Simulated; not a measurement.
# The cost of calculations on CHOSi

CHOSi (SMILES [O-]C=[Si]) has 4 atoms, and is taken here with a charge of −1 and with spin multiplicity 3, which need not be its ground state. A run at the CCSD(T)/def2-TZVPPD level (142 basis functions) took 60 s, on 1 thread of an Intel Xeon Platinum 8259CL (Cascade Lake).

Neighbour distances: Si–C 1.91 Å, C–O 1.24 Å, C–H 1.14 Å. Single point, run with an electronic-structure code. Settings: def2-TZVPPD (142 functions); unrestricted. CCSD(T) (7 frozen orbitals) took 60 s on 1 thread of an Intel Xeon Platinum 8259CL (Cascade Lake). Result: energy −402.76049 hartree, correlation energy −0.51915 hartree.

Another geometry was used too. Neighbour distances: Si–C 1.79 Å, C–O 1.28 Å, C–H 1.16 Å. Single point, computed with an electronic-structure code. Settings: def2-SVPD (75 functions); unrestricted; no search from other starts. r²SCAN-D4 took 2.4 s on 1 thread of an Intel Xeon Platinum 8259CL (Cascade Lake). Result: energy −403.10662 hartree.

The highest filled level lies above zero in at least one run, where the extra charge is then held only by the finite basis.

The CCSD(T)/def2-TZVPPD run was launched with `dft run input.yaml --threads 1 --pin off --max-ram 2610MiB --events-out events.jsonl --progress --plain --runs-dir runs`.

Times are wall-clock times, each measured once on a host shared with other jobs, which makes it rough. The program was a development build of December 2026, and later builds may differ in speed. Unless noted, its times include a search for a lower state from other starts. Results belong to these settings; their convergence is not shown here.
